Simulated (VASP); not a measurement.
# Timings for Ni2Cu2Zn4: PBE, r²SCAN and more

The system is a slab of composition Ni2Cu2Zn4. A run at the r²SCAN level (8 atoms, 7×7×1 k mesh) needed 37 min in VASP, with 1 MPI rank on an Intel Xeon.

Cell: 8 atoms, edges of 2.756, 2.756 and 26.163 Å, angles of 90°. Single points with forces, stress and populations, computed with VASP 6.6.1. Settings: a 7×7×1 k mesh; spin-polarised.
- PBE (plane waves to 520 eV with PAW (Cu, Ni, Zn)): 11 min with 1 MPI rank on an Intel Xeon; no gap, largest force 0.476 eV/Å, net moment 0.06 μB
- PBEsol (plane waves to 520 eV with PAW (Cu, Ni, Zn)): 8.5 min with 1 MPI rank on an AMD EPYC (Zen 4); no gap, largest force 0.511 eV/Å, net moment 0.03 μB
- r²SCAN (plane waves to 580 eV with PAW (Cu, Ni, Zn)): 37 min with 1 MPI rank on an Intel Xeon; no gap, largest force 0.532 eV/Å, net moment 0.00 μB

No ratio to PBE is drawn for r²SCAN, since the runs differ in settings. The time of r²SCAN includes a first step with PBE, which took 13 min.

Each step of the r²SCAN run was launched with `mpirun -np 1 vasp_std > vasp.out`.

Each time is the wall time of a single run on a host shared with other jobs, which makes it rough. The results hold for the settings shown, and need not be converged.
